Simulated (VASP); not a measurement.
Ni3: results and run times by method

The system is a slab of composition Ni3. A run at the r²SCAN level (3 atoms, 11×11×1 shifted k mesh) needed 18 min in VASP, with 1 MPI rank on a virtual AMD Turin.

Cell: 3 atoms, edges of 2.488, 2.488 and 17.519 Å, angles of 90°. Single points with forces, stress and populations, computed with VASP 6.6.1. Settings: spin-polarised.

Method  Basis             k mesh           Gap (eV)  Largest force (eV/Å)  Net moment (μB)  Wall time  Hardware                                               Notes
PBE     PAW (Ni), 520 eV  11×11×1          none      0.006                 2.06             4.9 min    1 MPI rank, Intel Xeon Platinum 8259CL (Cascade Lake)
r²SCAN  PAW (Ni), 580 eV  11×11×1 shifted  none      0.246                 2.35             18 min     1 MPI rank, virtual AMD Turin                          also fields on a grid

No ratio is drawn from the two times, since the runs differ in hardware and settings. The time of r²SCAN includes a first step with PBE, which took 4.9 min. A busy host probably lengthened the run of r²SCAN.

Each step of the r²SCAN run was launched with:
    mpirun -np 1 vasp_std > vasp.out

Each time is the wall time of a single run on a shared host, where other jobs can slow it. The results hold for the settings shown, and need not be converged.
